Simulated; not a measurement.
# SnSi2HF: results and run times by method

SnSi2HF (SMILES [F][Sn][Si]#[SiH]) has 5 atoms, and is taken here as neutral and with spin multiplicity 1. A run at the r²SCAN-D4/def2-SVP level (81 basis functions) finished in 1.8 s, on 2 threads of an Intel Xeon Platinum 8259CL (Cascade Lake). Every run below took under ten seconds.

Neighbour distances: Sn–Si 2.60 Å, Sn–F 2.12 Å, Si–Si 2.18 Å, Si–H 1.50 Å. Single points, computed with an electronic-structure code. Each run used 2 threads of an Intel Xeon Platinum 8259CL (Cascade Lake).
- r²SCAN-D4 (def2-SVP, 81 functions; no search from other starts; core potential): 1.8 s; energy −893.39884 hartree, HOMO–LUMO gap 2.04 eV
- HF (STO-3G, 51 functions): 0.97 s; energy −6632.89380 hartree

No cost ratio is given, since the runs differ in settings.

The r²SCAN-D4/def2-SVP run was launched with `dft run input.yaml --threads 2 --pin off --max-ram 4350MiB --events-out events.jsonl --progress --plain --runs-dir runs`.

Times are wall-clock times, each measured once on a host shared with other jobs, which makes it rough. The times of the program are those of a development build of December 2026. Unless noted, its times include a search for a lower state from other starts. Results belong to these settings; their convergence is not shown here.
